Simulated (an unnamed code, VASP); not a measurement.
Rh4: PBE and r²SCAN

The system is a wire of composition Rh4. A relaxation of the atoms and part of the cell at the r²SCAN level (4 atoms, 1×1×13 k mesh) finished in 7.1 min in the unnamed code, on 2 threads of an Intel Xeon at 2.7 GHz.

Starting cell: 4 atoms, edges of 11.500, 9.300 and 4.836 Å, angles of 90°. Relaxation of the atoms and part of the cell, computed with the unnamed code. Further output: populations and fields on a grid. Settings: plane waves to 500 eV with PAW; a 1×1×13 k mesh; spin-polarised. r²SCAN took 7.1 min on 2 threads of an Intel Xeon at 2.7 GHz. Result: no gap, net moment 3.15 μB.

Another structure of this composition: 4 atoms, edges of 11.600, 9.300 and 4.782 Å, angles of 90°. Single point with forces, stress and populations, run with VASP 6.6.1. Settings: plane waves to 400 eV with PAW (Rh_pv); a 1×1×13 k mesh; spin-polarised; PBE. Result: no gap, largest force 0.007 eV/Å, net moment 3.08 μB.

The r²SCAN run was launched with:
    dft run input.yaml --threads 2 --pin off --max-ram 5120MiB --backend cpu --events-out ev --progress --plain --runs-dir out

Each time is the wall time of a single run on a host shared with other jobs, which makes it rough. The unnamed code was a development build of December 2026, and later builds may differ in speed. With spin, its times can include a search for a lower state. The 1×1×13 mesh is coarse, and a denser one would cost more. Some runs may not have reached the lowest state. The results hold for the settings shown, and need not be converged.
